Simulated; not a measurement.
# CH6AsO at 3 levels of theory: results, times and hardware

CH6AsO (SMILES C[OH+][AsH2]) has 9 atoms, and is taken here with a charge of +1 and with spin multiplicity 1. A geometry optimisation at the B3LYP-D4/def2-SVP level (90 basis functions) finished in 23 s, on 1 thread of an Arm Neoverse V1. Every run below took under a minute.

Neighbour distances at the start include: As–O 2.05 Å, C–O 1.44 Å, As–H 1.49 Å, O–H 0.97 Å. Geometry optimisations, run with an electronic-structure code. Settings: def2-SVP (90 functions).

| Method | Energy (hartree) | Wall time | Hardware | Notes |
| --- | --- | --- | --- | --- |
| PBE-D4 | −2351.67077 | 15 s | 1 thread, Arm Neoverse V1 |  |
| B3LYP-D4 | −2352.19880 | 23 s | 1 thread, Arm Neoverse V1 |  |
| PBE0-D4 | −2351.74415 | 15 s | 2 threads, Arm Neoverse V2 | unrestricted |

No ratio to PBE-D4 is drawn for B3LYP-D4 or PBE0-D4, because of different hardware or settings or possibly different numbers of steps.

The B3LYP-D4 run was launched with `dft run input.yaml --threads 1 --pin off --max-ram 2048MiB --backend cpu --events-out ev --progress --plain --runs-dir out`.

Times are wall-clock times, each measured once on a host shared with other jobs, which makes it rough. The program was a development build of December 2026, and later builds may differ in speed. Unless noted, its times include a search for a lower state from other starts. Results belong to these settings; their convergence is not shown here.
